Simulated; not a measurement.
# What PBE and B2PLYP cost for C5H4BF3N

C5H4BF3N (SMILES F[B-](F)(F)c1ccncc1) has 14 atoms, and is taken here with a charge of −1 and with spin multiplicity 1. A run at the B2PLYP/def2-TZVPPD level finished in 46 s, on 8 threads of an Intel Xeon at 2.5 GHz (Skylake/Cascade Lake). Every run below took under a minute.

Neighbour distances include: B–F 1.41 Å, C–N 1.33 Å, C–C 1.39 Å, B–C 1.63 Å. Single points, run with an electronic-structure code. Settings: def2-TZVPPD. Each one ran with 8 threads of an Intel Xeon at 2.5 GHz (Skylake/Cascade Lake).

| Method | Energy (hartree) | Wall time | Notes |
| --- | --- | --- | --- |
| LDA | −568.20041 | 6.9 s |  |
| PBE-D4 | −571.94790 | 10 s |  |
| r²SCAN-D4 | −572.29369 | 16 s |  |
| B3LYP-D4 | −572.60008 | 14 s |  |
| PBE0-D4 | −571.96561 | 15 s |  |
| ωB97M-V | −572.40484 | 35 s |  |
| B2PLYP | −572.18500 | 46 s | 10 frozen orbitals |

On like hardware and at like settings, r²SCAN-D4 took about 1.6 times as long as PBE-D4, ωB97M-V about 3.5 times and B2PLYP about 4.5 times.

The B2PLYP run was launched with `dft run input.yaml --threads 8 --pin off --max-ram 22528MiB --backend cpu --events-out ev --progress --plain --runs-dir out`.

Times are wall-clock times, each measured once on a host shared with other jobs, which makes it rough. The times of the program are those of a development build of December 2026. Unless noted, its times include a search for a lower state from other starts. Results belong to these settings; their convergence is not shown here.
